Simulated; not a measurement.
C30H26S8 at 7 levels of theory: results, times and hardware

C30H26S8 (SMILES Cc1cc(-c2sc(-c3sc(-c4sc(-c5sc(-c6sc(S)cc6C)cc5C)cc4C)cc3C)cc2C)sc1S) has 64 atoms, and is taken here as neutral and with spin multiplicity 1. A run at the RPA@PBE/def2-SVP level (694 basis functions) finished in 15 s, on one NVIDIA H100 GPU and 4 threads of an AMD EPYC 7R13 (Zen 3), building on an earlier run.

Neighbour distances: C–S 1.75 to 1.76 Å, C–C 1.39 to 1.50 Å, S–H 1.37 Å, C–H 1.10 to 1.11 Å. Single points, computed with an electronic-structure code. Settings: no search from other starts. Each one ran with one NVIDIA H100 GPU and 4 threads of an AMD EPYC 7R13 (Zen 3).

Method      Basis                       Energy (hartree)  Correlation energy (hartree)  HOMO–LUMO gap (eV)  Dipole (D)  Wall time  Notes
PBE-D4      def2-TZVP (1382 functions)  −4342.19696       –                             1.46                –           11 s       density fitting; started from an earlier run
r²SCAN-D4   def2-TZVP (1382 functions)  −4344.08545       –                             1.56                1.25        16 s       density fitting; started from an earlier run; also forces
HF          STO-3G (248 functions)      −4282.72038       –                             7.60                –           3.7 s
PBE0-D4     def2-TZVP (1382 functions)  −4342.52122       –                             2.65                –           14 s       density fitting; started from an earlier run
r²SCAN0-D4  def2-TZVP (1382 functions)  −4343.90047       –                             2.71                –           15 s       density fitting; started from an earlier run
MP2         def2-SVP (694 functions)    −4334.56360       −5.09161                      –                   –           26 s       70 frozen orbitals; started from an earlier run
RPA@PBE     def2-SVP (694 functions)    −4337.08565       −7.90930                      –                   –           15 s       70 frozen orbitals; started from an earlier run

No ratio to PBE-D4/def2-TZVP is drawn for the higher levels, because of different settings or a start from an earlier run.

The RPA@PBE/def2-SVP run was launched with:
    dft run in.yaml --threads 4 --pin off --events-out ev --progress --plain --max-ram 46080MiB --backend cuda --devices 0, --max-vram 37GiB

Each time is the wall time of a single run on a shared host, where other jobs can slow it. Other jobs may have used the GPU too. The program was a development build of December 2026, and later builds may differ in speed. Results belong to these settings; their convergence is not shown here.
